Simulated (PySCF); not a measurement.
# Timings for BSi2N3H10: PBE and PBE0

BSi2N3H10 (SMILES NB(N)N([SiH3])[SiH3]) has 16 atoms, and is taken here as neutral and with spin multiplicity 1. An NMR calculation at the PBE0/pcSseg-1 level (166 basis functions) finished in 23 s in PySCF, on 1 thread of an Arm Neoverse V2. Every run below took under a minute.

Neighbour distances: Si–N 1.74 Å, B–N 1.41 to 1.46 Å, Si–H 1.46 to 1.47 Å, N–H 1.00 Å. NMR calculations with field gradients, run with PySCF 2.14.0 (with in-house routines). Settings: density fitting.
- PBE (def2-SVPD, 208 functions; also a triplet excitation): 58 s on 1 thread of an Intel Xeon Platinum 8259CL (Cascade Lake); mean H shielding 27.94 ppm, HOMO–LUMO gap 4.96 eV
- PBE0 (pcSseg-1, 166 functions; also fields on a grid): 23 s on 1 thread of an Arm Neoverse V2; mean H shielding 28.11 ppm, HOMO–LUMO gap 7.31 eV

No ratio is drawn from the two times, since the runs differ in hardware and settings.

Each time is the wall time of a single run on a host shared with other jobs, which makes it rough. The results hold for the settings shown, and need not be converged.
